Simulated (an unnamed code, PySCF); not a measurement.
# Timings for C7H9Cl: OLYP, PBE0 and more

C7H9Cl (SMILES ClCC12CC=CC1C2) has 17 atoms, and is taken here as neutral and with spin multiplicity 1. A TDDFT calculation at the PBE0/def2-SVPD level (239 basis functions) finished in 1.8 min in PySCF, on 1 thread of an Intel Xeon at 2.7 GHz.

Neighbour distances: C–Cl 1.80 Å, C–C 1.33 to 1.52 Å, C–H 1.08 to 1.09 Å. TDDFT calculations with polarisability, computed with PySCF 2.14.0 (with in-house routines). Settings: def2-SVPD (239 functions); density fitting.

| Method | Lowest singlet excitation (eV) | HOMO–LUMO gap (eV) | Wall time | Hardware | Notes |
| --- | --- | --- | --- | --- | --- |
| OLYP | 5.28 | 4.92 | 50 s | 1 thread, Arm Neoverse V1 | 1 singlet and 2 triplets; Tamm–Dancoff |
| PBE0 | 6.22 | 7.01 | 1.8 min | 1 thread, Intel Xeon at 2.7 GHz | 6 singlets and 2 triplets |

No ratio is drawn from the two times, since the runs differ in hardware and settings.

Neighbour distances: C–Cl 1.80 Å, C–C 1.33 to 1.52 Å, C–H 1.08 to 1.09 Å. Single point, computed with the unnamed code. Settings: def2-SVP (161 functions); no search from other starts. r²SCAN-D4 result: energy −731.78198 hartree.

The r²SCAN-D4/def2-SVP run was launched with `dft run input.yaml --threads 4 --pin off --max-ram 7830MiB --events-out events.jsonl --progress --plain --runs-dir runs`.

Times are wall-clock times, each measured once on a host shared with other jobs, which makes it rough. Results belong to these settings; their convergence is not shown here.
